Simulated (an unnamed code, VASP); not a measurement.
# The cost of calculations on TiGa2

The system is a crystal of composition TiGa2. A run at the r²SCAN level (3 atoms, 10×10×10 k mesh) took 3.3 min in VASP, with 1 MPI rank on an Intel Xeon Platinum 8481C (Sapphire Rapids).

Starting cell: 3 atoms, space group Fm-3m, edges of 4.345 Å, angles of 60°, 19.33 Å³ per atom. Relaxation of cell and atoms, run with the unnamed code. Further output: fields on a grid. Settings: plane waves to 420 eV with PAW; a 14×14×14 k mesh; no spin polarisation; PBE. Result: relaxed volume 19.29 Å³/atom, no gap.

Another cell: 3 atoms, space group Fm-3m, edges of 4.235 Å, angles of 60°, 17.91 Å³ per atom. Single point with fields on a grid, computed with VASP 6.6.1. Settings: plane waves to 550 eV with PAW (Ga_d, Ti_sv); a 10×10×10 k mesh; no spin polarisation. r²SCAN took 3.3 min with 1 MPI rank on an Intel Xeon Platinum 8481C (Sapphire Rapids). Result: no gap, pressure 4.5 GPa.

The time of r²SCAN includes a first step with PBE, which took 42 s.

Each step of the r²SCAN run was launched with `mpirun -np 1 vasp_std > vasp.out`.

Times are wall-clock times, each measured once on a host shared with other jobs, which makes it rough. The unnamed code was a development build of December 2026. Results belong to these settings; their convergence is not shown here.
